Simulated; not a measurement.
# What PBE and r²SCAN cost for KPtBr3

The system is a crystal of composition KPtBr3. A run at the r²SCAN level (10 atoms, 8×8×8 k mesh) finished in 13 min, on 1 thread of an Intel Xeon Platinum 8375C (Ice Lake).

Cell: 10 atoms, space group I4/mcm, edges of 7.435 Å, angles of 120.7°, 120.7° and 88.7°, 28.72 Å³ per atom. Single points with forces, stress, bands on a path, DOS, Bader charges and populations, run with an electronic-structure code. Settings: an 8×8×8 k mesh; no spin polarisation. Hardware for each run: 1 thread of an Intel Xeon Platinum 8375C (Ice Lake).
- PBE (plane waves to 420 eV with PAW): 8.8 min; no gap, pressure 0.0 GPa, largest force 0.001 eV/Å
- r²SCAN (plane waves to 500 eV with PAW; also fields on a grid): 13 min; no gap, pressure −1.3 GPa, largest force 0.037 eV/Å

No ratio is drawn from the two times, since the runs differ in settings.

The r²SCAN run was launched with `dft run input.yaml --threads 1 --pin off --max-ram 2560MiB --backend cpu --events-out ev --progress --plain --runs-dir out`.

Each time is the wall time of a single run on a shared host, where other jobs can slow it. The times of the program are those of a development build of December 2026. Results belong to these settings; their convergence is not shown here.
